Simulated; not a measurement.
# CH2LiSb: results and run times by method

CH2LiSb has 5 atoms, and is taken here as neutral and with spin multiplicity 1. A run at the CCSD(T)/def2-TZVPP level (128 basis functions) took 59 s, on 1 thread of an AMD EPYC (Zen 3).

Neighbour distances include: C–Sb 2.04 Å, Li–Sb 2.49 Å, Li–C 2.10 Å, C–H 1.10 to 1.12 Å. Single points, run with an electronic-structure code. Settings: core potential. Each one ran with 1 thread of an AMD EPYC (Zen 3).

| Method | Basis | Energy (hartree) | Correlation energy (hartree) | HOMO–LUMO gap (eV) | Dipole (D) | Wall time | Notes |
| --- | --- | --- | --- | --- | --- | --- | --- |
| PBE0 | def2-TZVPD (128 functions) | −286.99585 | – | 2.94 | 4.93 | 9.0 s | also forces |
| CCSD(T) | def2-TZVPP (128 functions) | −286.30113 | −0.59060 | – | – | 59 s | 5 frozen orbitals |

No ratio is drawn from the two times, since the runs differ in settings.

The CCSD(T)/def2-TZVPP run was launched with `dft run input.yaml --threads 1 --pin off --max-ram 2610MiB --events-out events.jsonl --progress --plain --runs-dir runs`.

Each time is the wall time of a single run on a host shared with other jobs, which makes it rough. The program was a development build of December 2026, and later builds may differ in speed. Unless noted, its times include a search for a lower state from other starts. The results hold for the settings shown, and need not be converged.
